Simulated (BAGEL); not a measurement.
# What HF and B3LYP cost for HS2O3

HS2O3 (SMILES O=S(=O)(O)[S-]) has 6 atoms, and is taken here with a charge of −1 and with spin multiplicity 1. A run at the B3LYP/cc-pVDZ level (83 basis functions) finished in 8.1 s in BAGEL, on 1 thread of an Intel Xeon 6975P-C (Granite Rapids). Every run below took under ten seconds.

Neighbour distances: S–S 1.95 Å, S–O 1.44 to 1.66 Å, O–H 0.95 Å. Single points, run with BAGEL 1.2.2. Settings: cc-pVDZ (83 functions); density fitting with qzvpp-jkfit. Hardware for each run: 1 thread of an Intel Xeon 6975P-C (Granite Rapids).

| Method | Energy (hartree) | HOMO–LUMO gap (eV) | Wall time |
| --- | --- | --- | --- |
| HF | −1020.20248 | 13.88 | 1.7 s |
| B3LYP | −1022.68542 | 6.65 | 8.1 s |
| PBE0 | −1022.16130 | 7.25 | 8.1 s |

No ratio to HF is drawn for B3LYP or PBE0, because of a very short run.

The B3LYP run was launched with `BAGEL_NUM_THREADS=1 BAGEL job.json > job.out`.

Times are wall-clock times, each measured once on a host shared with other jobs, which makes it rough. The results hold for the settings shown, and need not be converged.
